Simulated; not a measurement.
# In2AlN3 at 4 levels of theory: results, times and hardware

The system is a crystal of composition In2AlN3. A run at the HSE06 level (6 atoms, 6×6×6 k mesh) finished in 4.1 min, on 4 threads of an Arm Neoverse V1. Every run below took under five minutes.

Cell: 6 atoms, space group I-4m2, edges of 7.610 Å, angles of 154.4°, 154.4° and 36.5°, 13.67 Å³ per atom. Single points with forces, stress and fields on a grid, run with an electronic-structure code. Settings: no spin polarisation. Each run used 4 threads of an Arm Neoverse V1.
- PBE (plane waves to 420 eV with PAW; 10×10×10 mesh; also bands on a path): 12 s; gap 0.51 eV, pressure 4.1 GPa, largest force 0.066 eV/Å
- r²SCAN (plane waves to 500 eV with PAW; 8×8×8 mesh): 17 s; gap 0.85 eV, pressure 0.0 GPa, largest force 0.003 eV/Å
- HSE06 (plane waves to 420 eV with PAW; 6×6×6 mesh; also bands on a path): 4.1 min; gap 1.52 eV, pressure −1.2 GPa, largest force 0.160 eV/Å
- PBE0 (plane waves to 420 eV with PAW; 6×6×6 mesh; also bands on a path): 4.1 min; gap 2.17 eV, pressure −1.3 GPa, largest force 0.167 eV/Å

No ratio to PBE is drawn for r²SCAN, HSE06 or PBE0, since the runs differ in settings.

Starting cell: 6 atoms, space group I-4m2, edges of 7.669 Å, angles of 154.4°, 154.4° and 36.6°, 14.04 Å³ per atom. Relaxation of cell and atoms, computed with an electronic-structure code. Further output: fields on a grid. Settings: plane waves to 500 eV with PAW; a 10×10×10 k mesh; no spin polarisation. r²SCAN took 92 s on 4 threads of an Arm Neoverse V1. Result: relaxed volume 13.67 Å³/atom, gap 0.85 eV.

The HSE06 run was launched with `dft run input.yaml --threads 4 --pin off --max-ram 6451MiB --backend cpu --events-out ev --progress --plain --runs-dir out`.

Each time is the wall time of a single run on a host shared with other jobs, which makes it rough. The times of the program are those of a development build of December 2026. Gaps are read on the k mesh, which can miss the band edges. Results belong to these settings; their convergence is not shown here.
